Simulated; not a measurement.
# Timings for In5Al3N8: PBEsol and HSE06

The system is a periodic cell of composition In5Al3N8. A run at the HSE06 level (96 atoms, 1×1×1 k mesh) finished in 28 s, on one NVIDIA GB200 GPU and 8 threads of an Arm Neoverse V2. Every run below took under a minute.

Cell: 96 atoms, space group P1, edges of 10.112, 11.706 and 10.849 Å, angles of 90°, 13.38 Å³ per atom. Single point with forces, populations and analysis of states, computed with an electronic-structure code. Settings: plane waves to 420 eV with PAW; a 1×1×1 k mesh; no spin polarisation. HSE06 took 28 s on one NVIDIA GB200 GPU and 8 threads of an Arm Neoverse V2. Result: gap 2.02 eV, largest force 0.157 eV/Å.

Starting cell: 96 atoms, space group P1, edges of 10.128, 11.695 and 10.873 Å, angles of 90°, 13.42 Å³ per atom. Relaxation of the atoms and part of the cell, computed with an electronic-structure code. Further output: populations. Settings: plane waves to 420 eV with PAW; a 1×1×1 shifted k mesh; no spin polarisation; symmetry off. PBEsol took 6.5 s on one NVIDIA GB200 GPU and 8 threads of an Arm Neoverse V2. Result: relaxed volume 13.38 Å³/atom, gap 1.93 eV.

The HSE06 run was launched with `dft run in.yaml --threads 8 --pin off --max-ram 118750MiB --runs-dir r --events-out ev --progress --plain --backend cuda --devices 0, --max-vram 170GiB`.

Times are wall-clock times, each measured once on a shared host, where other jobs can slow it. Other jobs may have used the GPU too. The program was a development build of December 2026, and later builds may differ in speed. Gaps are read on the k mesh, which can miss the band edges. Results belong to these settings; their convergence is not shown here.
